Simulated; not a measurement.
# What r²SCAN and CCSD(T) cost for C6H8O

C6H8O (SMILES COC1C=CC=C1) has 15 atoms, and is taken here as neutral and with spin multiplicity 1. A run at the CCSD(T)/def2-SVP level (138 basis functions) finished in 1.7 min, on 2 threads of an Intel Xeon at 2.5 GHz (Skylake/Cascade Lake).

Neighbour distances: C–O 1.39 to 1.40 Å, C–C 1.35 to 1.51 Å, C–H 1.09 to 1.12 Å. Single points, run with an electronic-structure code. Hardware for each run: 2 threads of an Intel Xeon at 2.5 GHz (Skylake/Cascade Lake).

| Method | Basis | Energy (hartree) | Correlation energy (hartree) | Wall time | Notes |
| --- | --- | --- | --- | --- | --- |
| MP2 | def2-TZVPP (329 functions) | −307.98354 | −1.20522 | 55 s | 7 frozen orbitals |
| CCSD(T) | def2-SVP (138 functions) | −307.51122 | −1.07880 | 1.7 min | 7 frozen orbitals |

No cost ratio is given, since the runs differ in settings.

Another geometry was used too. Neighbour distances: C–O 1.40 to 1.41 Å, C–C 1.34 to 1.51 Å, C–H 1.07 to 1.11 Å. Single point, run with an electronic-structure code. Settings: def2-SVP (138 functions); no search from other starts. r²SCAN-D4 took 6.0 s on 2 threads of an Intel Xeon at 2.5 GHz (Skylake/Cascade Lake). Result: energy −308.19828 hartree, HOMO–LUMO gap 3.80 eV.

The CCSD(T)/def2-SVP run was launched with `dft run input.yaml --threads 2 --pin off --max-ram 5220MiB --events-out events.jsonl --progress --plain --runs-dir runs`.

Each time is the wall time of a single run on a host shared with other jobs, which makes it rough. The times of the program are those of a development build of December 2026. Unless noted, its times include a search for a lower state from other starts. Results belong to these settings; their convergence is not shown here.
